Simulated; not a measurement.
# Hf4Si4 at 3 levels of theory: results, times and hardware

Hf4Si4 has 8 atoms, and is taken here as neutral and with spin multiplicity 1. A run at the PBE0-D4/def2-TZVP level (308 basis functions) finished in 24 s, on 4 threads of an Arm Neoverse V1, building on an earlier run.

Neighbour distances: Hf–Hf 2.81 to 3.13 Å, Hf–Si 2.56 to 2.79 Å, Si–Si 2.45 to 2.56 Å. Single points, computed with an electronic-structure code. Settings: def2-TZVP (308 functions); no search from other starts; core potential; started from an earlier run. Each one ran with 4 threads of an Arm Neoverse V1.
- PBE-D4 (also forces): 15 s; energy −1349.55054 hartree, HOMO–LUMO gap 0.43 eV, dipole 2.39 D
- r²SCAN-D4: 32 s; energy −1349.97069 hartree, HOMO–LUMO gap 0.57 eV
- PBE0-D4: 24 s; energy −1349.46153 hartree, HOMO–LUMO gap 1.66 eV

No ratio to PBE-D4 is drawn for r²SCAN-D4 or PBE0-D4, since the runs differ in settings.

The PBE0-D4 run was launched with `dft run in.yaml --threads 4 --pin off --events-out ev --progress --plain --max-ram 6963MiB`.

Each time is the wall time of a single run on a host shared with other jobs, which makes it rough. The program was a development build of December 2026, and later builds may differ in speed. Results belong to these settings; their convergence is not shown here.
